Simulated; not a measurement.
# C7H8O at 2 levels of theory: results, times and hardware

C7H8O (SMILES C#CC=CC(=C)OC) has 16 atoms, and is taken here as neutral and with spin multiplicity 3, which need not be its ground state. A run at the PBE0/def2-SVPD level (227 basis functions) finished in 17 s, on 2 threads of an Arm Neoverse V2. Every run below took under a minute.

Neighbour distances: C–O 1.36 to 1.41 Å, C–C 1.23 to 1.46 Å, C–H 1.08 to 1.11 Å. Single point, computed with an electronic-structure code. Settings: def2-SVPD (227 functions); unrestricted. PBE0 took 17 s on 2 threads of an Arm Neoverse V2. Result: energy −345.92242 hartree.

Another geometry was used too. Neighbour distances: C–O 1.37 to 1.40 Å, C–C 1.20 to 1.45 Å, C–H 1.05 to 1.09 Å. Single point, computed with an electronic-structure code. Settings: def2-SVP (152 functions); unrestricted; no search from other starts. r²SCAN-D4 took 6.0 s on 2 threads of an Arm Neoverse V2. Result: energy −346.10872 hartree.

The PBE0/def2-SVPD run was launched with `dft run input.yaml --threads 2 --pin off --max-ram 5220MiB --events-out events.jsonl --progress --plain --runs-dir runs`.

Times are wall-clock times, each measured once on a shared host, where other jobs can slow it. The times of the program are those of a development build of December 2026. Unless noted, its times include a search for a lower state from other starts. Results belong to these settings; their convergence is not shown here.
